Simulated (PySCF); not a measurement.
# What PBE and B3LYP cost for C2H6Ge2O

C2H6Ge2O (SMILES C#[C][GeH2][O][GeH3]) has 11 atoms, and is taken here as neutral and with spin multiplicity 1. An NMR calculation at the B3LYP/pcSseg-1 level (163 basis functions) needed 9.6 s in PySCF, on 1 thread of an AMD EPYC 9R45 (Zen 5).

Neighbour distances include: Ge–O 1.77 to 1.78 Å, Ge–C 1.91 Å, C–C 1.22 Å, Ge–H 1.53 to 1.54 Å. NMR calculations, computed with PySCF 2.14.0 (with in-house routines). Settings: pcSseg-1 (163 functions); density fitting.
- B97-D: 16 s on 1 thread of an AMD EPYC 9R45 (Zen 5); mean C shielding 91.5 ppm, mean H shielding 26.56 ppm, HOMO–LUMO gap 5.36 eV
- PBE: 17 s on 1 thread of an AMD EPYC 9R45 (Zen 5); mean C shielding 87.4 ppm, mean H shielding 26.30 ppm, HOMO–LUMO gap 5.21 eV
- B3LYP: 9.6 s on 1 thread of an AMD EPYC 9R45 (Zen 5); mean C shielding 85.7 ppm, mean H shielding 26.67 ppm, HOMO–LUMO gap 7.09 eV
- PBE0: 20 s on 1 thread of an Arm Neoverse V1; mean C shielding 89.1 ppm, mean H shielding 26.54 ppm, HOMO–LUMO gap 7.53 eV

With matching settings and hardware, B3LYP took about 0.58 times as long as PBE. A ratio under one can come from fewer iterations or a quieter host. No ratio to PBE is drawn for PBE0, since the runs differ in hardware.

Times are wall-clock times, each measured once on a host shared with other jobs, which makes it rough. Results belong to these settings; their convergence is not shown here.
